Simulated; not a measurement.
C2H12CoN6 at 8 levels of theory: results, times and hardware

C2H12CoN6 has 21 atoms, and is taken here with a charge of +1 and with spin multiplicity 5, which need not be its ground state. A run at the MP2/def2-SVP level (203 basis functions) finished in 16 s, on 4 threads of an Arm Neoverse V2, building on an earlier run. Every run below took under five minutes.

Neighbour distances: Co–N 2.18 Å, Co–C 2.02 Å, C–N 1.17 Å, N–H 1.02 Å. Single points, run with an electronic-structure code. Settings: unrestricted; no search from other starts; started from an earlier run. Hardware for each run: 4 threads of an Arm Neoverse V2.

Method        Basis                      Energy (hartree)  Correlation energy (hartree)  Wall time  Notes
BLYP-D4       def2-TZVP (365 functions)  −1794.67883       –                             18 s
PBE-D4        def2-TZVP (365 functions)  −1793.97513       –                             22 s
r²SCAN-D4     def2-TZVP (365 functions)  −1794.46178       –                             94 s
HF            6-31G (123 functions)      −1790.32304       –                             5.0 s
B3LYP-D4      6-31G (123 functions)      −1794.29163       –                             11 s
CAM-B3LYP-D4  def2-TZVP (365 functions)  −1794.58626       –                             2.7 min
PBE0-D4       def2-TZVP (365 functions)  −1793.98167       –                             90 s
MP2           def2-SVP (203 functions)   −1791.77834       −1.61583                      16 s       13 frozen orbitals

No ratio to PBE-D4/def2-TZVP is drawn for the higher levels, because of different settings or a start from an earlier run.

The MP2/def2-SVP run was launched with:
    dft run in.yaml --threads 4 --pin off --events-out ev --progress --plain --max-ram 9574MiB

Times are wall-clock times, each measured once on a host shared with other jobs, which makes it rough. The program was a development build of December 2026, and later builds may differ in speed. Results belong to these settings; their convergence is not shown here.
